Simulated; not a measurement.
How long does HSE06 take for Zn2SnO4?

The system is a crystal of composition Zn2SnO4. A run at the HSE06 level (14 atoms, 4×4×4 k mesh) finished in 3.4 min, on one NVIDIA H100 GPU and 2 threads of an AMD EPYC 7R13 (Zen 3). Every run below took under five minutes.

Cell: 14 atoms, space group Imma, edges of 6.125 Å, angles of 121.4°, 118.8° and 89.8°, 11.58 Å³ per atom. Single points with forces, stress and bands on a path, computed with an electronic-structure code. Settings: no spin polarisation. Each one ran with one NVIDIA H100 GPU and 2 threads of an AMD EPYC 7R13 (Zen 3).

Method  Basis        k mesh  Gap (eV)  Pressure (GPa)  Largest force (eV/Å)  Wall time  Notes
PBE     PAW, 420 eV  6×6×6   1.05      7.1             0.277                 15 s
r²SCAN  PAW, 500 eV  6×6×6   1.59      0.0             0.004                 15 s
HSE06   PAW, 420 eV  4×4×4   2.82      0.1             0.237                 3.4 min    also fields on a grid
PBE0    PAW, 420 eV  4×4×4   3.52      −0.1            0.233                 3.1 min    also fields on a grid

No ratio to PBE is drawn for r²SCAN, HSE06 or PBE0, since the runs differ in settings.

Starting cell: 14 atoms, space group Imma, edges of 6.212 Å, angles of 121.3°, 118.9° and 89.8°, 12.08 Å³ per atom. Relaxations of cell and atoms, run with an electronic-structure code. Settings: a 6×6×6 k mesh; no spin polarisation.

Method  Basis        Relaxed volume (Å³/atom)  Gap (eV)  Wall time  Hardware
PBE     PAW, 420 eV  12.08                     0.86      89 s       4 threads, Intel Xeon at 2.7 GHz
r²SCAN  PAW, 500 eV  11.58                     1.59      31 s       1 × NVIDIA H100 + 2 threads, AMD EPYC 7R13 (Zen 3)

No ratio is drawn from the two times, since the runs differ in hardware and settings.

Times are wall-clock times, each measured once on a host shared with other jobs, which makes it rough. Other jobs may have used the GPU too. The program was a development build of December 2026, and later builds may differ in speed. Gaps are read on the k mesh, which can miss the band edges. Results belong to these settings; their convergence is not shown here.
